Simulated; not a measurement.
# HfIn31P32: results and run times by method

The system is a supercell of composition HfIn31P32. A run at the HSE06 level (64 atoms, 1×1×1 shifted k mesh) took 67 s, on one NVIDIA GB200 GPU and 8 threads of an Arm Neoverse V2. Every run below took under five minutes.

Cell: 64 atoms, edges of 11.756 Å, angles of 90°, 25.39 Å³ per atom. Single point with forces, populations and analysis of states, computed with an electronic-structure code. Settings: plane waves to 420 eV with PAW; a 1×1×1 shifted k mesh; spin-polarised; symmetry off. HSE06 took 67 s on one NVIDIA GB200 GPU and 8 threads of an Arm Neoverse V2. Result: largest force 0.289 eV/Å.

At one k point in this cell, the results of HSE06 may be off.

Starting cell: 64 atoms, edges of 11.756 Å, angles of 90°, 25.39 Å³ per atom. Its atoms' positions may differ from those above. Relaxation of the atoms, computed with an electronic-structure code. Further output: populations. Settings: plane waves to 420 eV with PAW; a 1×1×1 shifted k mesh; spin-polarised; symmetry off. PBEsol took 9.6 s on one NVIDIA GB200 GPU and 8 threads of an Arm Neoverse V2. Result: gap 0.04 eV, net moment 1.00 μB.

The HSE06 run was launched with `dft run in.yaml --threads 8 --pin off --max-ram 118750MiB --runs-dir r --events-out ev --progress --plain --backend cuda --devices 0, --max-vram 170GiB`.

Times are wall-clock times, each measured once on a host shared with other jobs, which makes it rough. Other jobs may have used the GPU too. The program was a development build of December 2026, and later builds may differ in speed. With spin, its times can include a search for a lower state. Gaps lie between the cell's highest filled and lowest empty level on the k mesh. Results belong to these settings; their convergence is not shown here.
